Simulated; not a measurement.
# How long does PBE0 take for MnF2?

MnF2 has 3 atoms, and is taken here with a charge of −1 and with spin multiplicity 7, which need not be its ground state. A run at the PBE0-D4/def2-TZVPD level (128 basis functions) took 3.6 s, on 4 threads of an Arm Neoverse V2.

Neighbour distances: Mn–F 1.79 Å. Single points, computed with an electronic-structure code. Settings: def2-TZVPD (128 functions); unrestricted; no search from other starts. Each one ran with 4 threads of an Arm Neoverse V2.

| Method | Energy (hartree) | Wall time | Notes |
| --- | --- | --- | --- |
| PBE-D4 | −1350.45945 | 3.5 s | started from an earlier run |
| r²SCAN-D4 | −1350.78646 | 7.0 s | started from an earlier run |
| PBE0-D4 | −1350.47908 | 3.6 s |  |

No ratio to PBE-D4 is drawn for r²SCAN-D4 or PBE0-D4, because of different settings or a start from an earlier run. The highest filled level lies above zero in at least one run, where the extra charge is then held only by the finite basis.

The PBE0-D4 run was launched with `dft run in.yaml --threads 4 --pin off --events-out ev --progress --plain --max-ram 3916MiB`.

Times are wall-clock times, each measured once on a host shared with other jobs, which makes it rough. The times of the program are those of a development build of December 2026. The results hold for the settings shown, and need not be converged.
